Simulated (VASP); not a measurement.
# FrI: results and run times by method

The system is a crystal of composition FrI. A run at the r²SCAN level (2 atoms, 6×6×6 k mesh) finished in 2.4 min in VASP, with 1 MPI rank on an Intel Xeon Platinum 8259CL (Cascade Lake). Every run below took under five minutes.

Cell: 2 atoms, space group Fm-3m, edges of 5.657 Å, angles of 60°, 64.00 Å³ per atom. Single points, computed with VASP 6.6.1. Settings: no spin polarisation.

| Method | Basis | k mesh | Gap (eV) | Pressure (GPa) | Wall time | Hardware | Notes |
| --- | --- | --- | --- | --- | --- | --- | --- |
| PBE | PAW (Fr_sv, I), 500 eV | 8×8×8 | 3.52 | 0.0 | 42 s | 1 MPI rank, Intel Xeon |  |
| r²SCAN | PAW (Fr_sv, I), 550 eV | 6×6×6 | 4.06 | −0.2 | 2.4 min | 1 MPI rank, Intel Xeon Platinum 8259CL (Cascade Lake) | also fields on a grid |

No cost ratio is given, since the runs differ in hardware and settings. The time of r²SCAN includes a first step with PBE, which took 44 s.

Each step of the r²SCAN run was launched with `mpirun -np 1 vasp_std > vasp.out`.

Times are wall-clock times, each measured once on a host shared with other jobs, which makes it rough. Gaps are read on the k mesh, which can miss the band edges. Results belong to these settings; their convergence is not shown here.
